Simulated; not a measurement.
What PBE and CCSD(T) cost for C3H6FNSi

C3H6FNSi has 12 atoms, and is taken here as neutral and with spin multiplicity 1. A run at the CCSD(T)/def2-TZVPP level (281 basis functions) finished in 5.3 min, on 4 threads of an Arm Neoverse V1. Every run below took under ten minutes.

Neighbour distances include: Si–C 1.86 to 2.33 Å, C–F 1.42 Å, C–N 1.40 Å, C–C 1.34 to 1.51 Å. Single points, computed with an electronic-structure code. Each run used 4 threads of an Arm Neoverse V1.

Method     Basis                       Energy (hartree)  Correlation energy (hartree)  HOMO–LUMO gap (eV)  Dipole (D)  Wall time  Notes
PBE-D4     def2-TZVPP (281 functions)  −561.63437        –                             4.69                1.15        3.3 s      also forces
r²SCAN-D4  def2-TZVPP (281 functions)  −561.92151        –                             5.21                1.17        6.5 s      also forces
B3LYP-D4   def2-TZVPP (281 functions)  −562.12810        –                             6.68                1.16        7.0 s      also forces
PBE0-D4    def2-TZVPP (281 functions)  −561.67504        –                             7.14                –           4.0 s
ωB97X-V    def2-TZVPP (281 functions)  −561.96024        –                             11.80               –           10 s
B2PLYP     def2-TZVPP (281 functions)  −561.76408        –                             –                   –           8.0 s      10 frozen orbitals
MP2        def2-QZVPP (535 functions)  −561.14272        −1.13460                      –                   –           33 s       10 frozen orbitals
CCSD(T)    def2-TZVPP (281 functions)  −561.12709        −1.13980                      –                   –           5.3 min    10 frozen orbitals

At the same numerical settings on the same kind of machine, r²SCAN-D4/def2-TZVPP took about 2.0 times as long as PBE-D4/def2-TZVPP, and B3LYP-D4/def2-TZVPP about 2.2 times. No ratio to PBE-D4/def2-TZVPP is drawn for the other higher levels, since the runs differ in settings.

The CCSD(T)/def2-TZVPP run was launched with:
    dft run in.yaml --threads 4 --pin off --events-out ev --progress --plain --max-ram 10444MiB

Each time is the wall time of a single run on a host shared with other jobs, which makes it rough. The times of the program are those of a development build of December 2026. Unless noted, its times include a search for a lower state from other starts. Results belong to these settings; their convergence is not shown here.
